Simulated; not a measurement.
Na5H4: results and run times by method

Na5H4 has 9 atoms, and is taken here as neutral and with spin multiplicity 2. A run at the PBE0-D4/def2-TZVP level (184 basis functions) needed 4.9 s, on 4 threads of an Intel Xeon 6975P-C (Granite Rapids), building on an earlier run.

Neighbour distances: Na–Na 3.06 Å, Na–H 2.11 to 2.30 Å. Single points, run with an electronic-structure code. Settings: def2-TZVP (184 functions); unrestricted; no search from other starts; started from an earlier run. Each run used 4 threads of an Intel Xeon 6975P-C (Granite Rapids).

Method     Energy (hartree)  Wall time
PBE-D4     −813.25189        4.2 s
r²SCAN-D4  −813.68387        4.8 s
PBE0-D4    −813.32415        4.9 s

No ratio to PBE-D4 is drawn for r²SCAN-D4 or PBE0-D4, because of a start from an earlier run.

The PBE0-D4 run was launched with:
    dft run in.yaml --threads 4 --pin off --events-out ev --progress --plain --max-ram 3916MiB

Times are wall-clock times, each measured once on a host shared with other jobs, which makes it rough. The program was a development build of December 2026, and later builds may differ in speed. Results belong to these settings; their convergence is not shown here.
